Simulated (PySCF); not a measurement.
# Timings for C6H10O2: PW91 and PBE0

C6H10O2 (SMILES CC(=O)C1CCOC1) has 18 atoms, and is taken here as neutral and with spin multiplicity 1. An NMR calculation at the PBE0/pcSseg-1 level (186 basis functions) needed 14 s in PySCF, on 1 thread of an AMD EPYC 9R45 (Zen 5). Every run below took under a minute.

Neighbour distances: C–O 1.21 to 1.41 Å, C–C 1.50 to 1.55 Å, C–H 1.09 to 1.10 Å. NMR calculations with field gradients, run with PySCF 2.14.0 (with in-house routines). Settings: density fitting. Each run used 1 thread of an AMD EPYC 9R45 (Zen 5).
- PW91 (6-31++G**, 204 functions; also a triplet excitation): 28 s; mean C shielding 117.2 ppm, mean H shielding 28.67 ppm, HOMO–LUMO gap 4.00 eV
- PBE0 (pcSseg-1, 186 functions): 14 s; mean C shielding 107.7 ppm, mean H shielding 28.80 ppm, HOMO–LUMO gap 6.78 eV

No cost ratio is given, since the runs differ in settings.

Each time is the wall time of a single run on a shared host, where other jobs can slow it. Results belong to these settings; their convergence is not shown here.
